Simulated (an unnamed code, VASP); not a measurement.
# How long does r²SCAN take for TlO2?

The system is a crystal of composition TlO2. A relaxation of cell and atoms at the r²SCAN level (6 atoms, 8×8×12 k mesh) needed 40 min in VASP, with 4 MPI ranks on an AMD EPYC 7R13 (Zen 3).

Starting cell: 6 atoms, space group P4_2/mnm, edges of 5.028, 5.028 and 3.422 Å, angles of 90°, 14.42 Å³ per atom. Relaxation of cell and atoms, computed with VASP 6.6.1. Settings: plane waves to 660 eV with PAW (O, Tl_d); an 8×8×12 k mesh; no spin polarisation. r²SCAN took 40 min with 4 MPI ranks on an AMD EPYC 7R13 (Zen 3). Result: relaxed volume 14.24 Å³/atom, no gap.

The time of r²SCAN includes a first relaxation with PBE, which took 6.9 min.

Starting cell: 6 atoms, space group P4_2/mnm, edges of 4.986, 4.986 and 3.404 Å, angles of 90°, 14.10 Å³ per atom. Relaxation of cell and atoms, computed with the unnamed code. Settings: plane waves to 420 eV with PAW; an 8×8×10 k mesh; no spin polarisation; PBEsol. Result: relaxed volume 14.30 Å³/atom, no gap.

Each step of the r²SCAN run was launched with `mpirun -np 4 vasp_std > vasp.out`.

Each time is the wall time of a single run on a shared host, where other jobs can slow it. Results belong to these settings; their convergence is not shown here.
